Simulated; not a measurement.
# What BLYP and CCSD(T) cost for GePH5S

GePH5S (SMILES [PH2][GeH2][SH]) has 8 atoms, and is taken here as neutral and with spin multiplicity 1. A run at the CCSD(T)/def2-TZVPP level (202 basis functions) finished in 1.7 min, on 2 threads of an Arm Neoverse V1. Every run below took under five minutes.

Neighbour distances include: Ge–S 2.23 Å, Ge–P 2.32 Å, Ge–H 1.54 Å, S–H 1.34 Å. Single points, computed with an electronic-structure code. Each one ran with 2 threads of an Arm Neoverse V1.

| Method | Basis | Energy (hartree) | Correlation energy (hartree) | HOMO–LUMO gap (eV) | Dipole (D) | Wall time | Notes |
| --- | --- | --- | --- | --- | --- | --- | --- |
| BLYP-D4 | def2-TZVPP (202 functions) | −2819.65811 | – | 4.43 | – | 2.7 s |  |
| revPBE-D4 | def2-TZVPP (202 functions) | −2819.32553 | – | 4.57 | – | 2.7 s |  |
| B97M-V | def2-TZVPP (202 functions) | −2819.03096 | – | 5.11 | – | 15 s |  |
| r²SCAN-D4 | def2-TZVPP (202 functions) | −2819.54257 | – | 5.02 | 0.89 | 7.5 s | also forces |
| HSE06-D4 | def2-TZVPP (202 functions) | −2819.06332 | – | 5.79 | – | 5.5 s |  |
| PBE0-D4 | def2-TZVPP (202 functions) | −2819.07798 | – | 6.55 | – | 4.4 s |  |
| ωB97X-V | def2-TZVPP (202 functions) | −2819.29966 | – | 10.85 | – | 12 s |  |
| PBE-QIDH | def2-TZVPP (202 functions) | −2818.57290 | – | – | – | 8.0 s | 19 frozen orbitals |
| MP2 | def2-QZVPP (379 functions) | −2817.55295 | −0.89000 | – | – | 28 s | 19 frozen orbitals |
| RPA@PBE | def2-TZVPP (202 functions) | −2817.56830 | −1.02605 | – | – | 6.0 s | 19 frozen orbitals |
| CCSD(T) | def2-TZVPP (202 functions) | −2817.27218 | −0.67239 | – | – | 1.7 min | 19 frozen orbitals |

At the same numerical settings on the same kind of machine, PBE-QIDH/def2-TZVPP took about 3.0 times as long as BLYP-D4/def2-TZVPP, RPA@PBE/def2-TZVPP about 2.3 times and CCSD(T)/def2-TZVPP about 39 times. No ratio to BLYP-D4/def2-TZVPP is drawn for r²SCAN-D4/def2-TZVPP or MP2/def2-QZVPP, since the runs differ in settings.

Neighbour distances at the start include: Ge–S 2.25 Å, Ge–P 2.35 Å, Ge–H 1.55 Å, S–H 1.36 Å. Geometry optimisations, run with an electronic-structure code. Settings: def2-TZVP (152 functions).

| Method | Energy (hartree) | Correlation energy (hartree) | Dipole (D) | Wall time | Hardware |
| --- | --- | --- | --- | --- | --- |
| PBE0-D4 | −2819.07626 | – | 0.91 | 29 s | 2 threads, Arm Neoverse V1 |
| MP2 | −2817.17465 | −0.57635 | – | 99 s | 1 thread, Arm Neoverse V2 |

No cost ratio is given, since the runs differ in hardware and settings.

The CCSD(T)/def2-TZVPP run was launched with `dft run in.yaml --threads 2 --pin off --events-out ev --progress --plain --max-ram 4352MiB`.

Each time is the wall time of a single run on a host shared with other jobs, which makes it rough. The times of the program are those of a development build of December 2026. Unless noted, its times include a search for a lower state from other starts. The results hold for the settings shown, and need not be converged.
